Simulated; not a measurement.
# C4H8Cl2 at 4 levels of theory: results, times and hardware

C4H8Cl2 (SMILES CC(Cl)C(C)Cl) has 14 atoms, and is taken here as neutral and with spin multiplicity 1. A run at the CCSD(T)/def2-SVP level (132 basis functions) needed 29 s, on 2 threads of an Arm Neoverse V1.

Neighbour distances: C–Cl 1.83 Å, C–C 1.52 to 1.53 Å, C–H 1.10 Å. Single points, computed with an electronic-structure code. Each one ran with 2 threads of an Arm Neoverse V1.

| Method | Basis | Energy (hartree) | Correlation energy (hartree) | HOMO–LUMO gap (eV) | Wall time | Notes |
| --- | --- | --- | --- | --- | --- | --- |
| PBE0 | def2-SVPD (198 functions) | −1076.78268 | – | 8.20 | 9.9 s | also forces |
| MP2 | def2-TZVPP (320 functions) | −1076.30182 | −1.08193 | – | 14 s | 14 frozen orbitals |
| CCSD(T) | def2-SVP (132 functions) | −1075.67712 | −0.94386 | – | 29 s | 14 frozen orbitals |

No ratio to PBE0/def2-SVPD is drawn for MP2/def2-TZVPP or CCSD(T)/def2-SVP, since the runs differ in settings.

Another geometry was used too. Neighbour distances: C–Cl 1.80 Å, C–C 1.52 to 1.53 Å, C–H 1.09 Å. Single point, run with an electronic-structure code. Settings: def2-SVP (132 functions); no search from other starts. r²SCAN-D4 took 3.3 s on 2 threads of an Arm Neoverse V1. Result: energy −1077.09635 hartree.

The CCSD(T)/def2-SVP run was launched with `dft run input.yaml --threads 2 --pin off --max-ram 4350MiB --events-out events.jsonl --progress --plain --runs-dir runs`.

Times are wall-clock times, each measured once on a shared host, where other jobs can slow it. The program was a development build of December 2026, and later builds may differ in speed. Unless noted, its times include a search for a lower state from other starts. The results hold for the settings shown, and need not be converged.
